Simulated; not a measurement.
# Timings for CHFInO: HF and r²SCAN

CHFInO (SMILES O=[C][InH][F]) has 5 atoms, and is taken here as neutral and with spin multiplicity 2. A run at the r²SCAN-D4/def2-SVP level (73 basis functions) needed 1.8 s, on 1 thread of an Intel Xeon 6975P-C (Granite Rapids). Every run below took under ten seconds.

Neighbour distances: In–F 2.04 Å, In–C 2.61 Å, C–O 1.13 Å, In–H 1.99 Å. Single points, computed with an electronic-structure code. Settings: unrestricted. Hardware for each run: 1 thread of an Intel Xeon 6975P-C (Granite Rapids).

| Method | Basis | Energy (hartree) | Wall time | Notes |
| --- | --- | --- | --- | --- |
| r²SCAN-D4 | def2-SVP (73 functions) | −403.66145 | 1.8 s | no search from other starts; core potential |
| HF | STO-3G (43 functions) | −5892.62170 | 0.80 s |  |

No cost ratio is given, since the runs differ in settings.

The r²SCAN-D4/def2-SVP run was launched with `dft run input.yaml --threads 1 --pin off --max-ram 2610MiB --events-out events.jsonl --progress --plain --runs-dir runs`.

Each time is the wall time of a single run on a shared host, where other jobs can slow it. The times of the program are those of a development build of December 2026. Unless noted, its times include a search for a lower state from other starts. Results belong to these settings; their convergence is not shown here.
